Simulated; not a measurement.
# C2H4Ge at 6 levels of theory: results, times and hardware

C2H4Ge has 7 atoms, and is taken here as neutral and with spin multiplicity 1. A run at the CCSD(T)/def2-TZVPP level (166 basis functions) took 39 s, on 2 threads of an Arm Neoverse V1.

Neighbour distances: Ge–C 1.97 Å, C–C 1.34 Å, Ge–H 1.60 Å, C–H 1.09 Å. Single points, computed with an electronic-structure code. Settings: def2-TZVPP (166 functions). Each run used 2 threads of an Arm Neoverse V1.

| Method | Energy (hartree) | Correlation energy (hartree) | HOMO–LUMO gap (eV) | Wall time | Notes |
| --- | --- | --- | --- | --- | --- |
| PBE-D4 | −2155.15787 | – | – | 1.6 s |  |
| r²SCAN-D4 | −2155.51518 | – | – | 3.8 s |  |
| B3LYP-D4 | −2155.64191 | – | – | 2.4 s |  |
| PBE0-D4 | −2155.21832 | – | 3.77 | 2.3 s |  |
| ωB97M-V | −2155.42117 | – | – | 8.0 s |  |
| CCSD(T) | −2154.00258 | −0.60752 | – | 39 s | 11 frozen orbitals |

At the same numerical settings on the same kind of machine, r²SCAN-D4 took about 2.3 times as long as PBE-D4, ωB97M-V about 5.0 times and CCSD(T) about 24 times.

The CCSD(T) run was launched with `dft run in.yaml --threads 2 --pin off --events-out ev --progress --plain --max-ram 4352MiB`.

Each time is the wall time of a single run on a shared host, where other jobs can slow it. The times of the program are those of a development build of December 2026. Unless noted, its times include a search for a lower state from other starts. The results hold for the settings shown, and need not be converged.
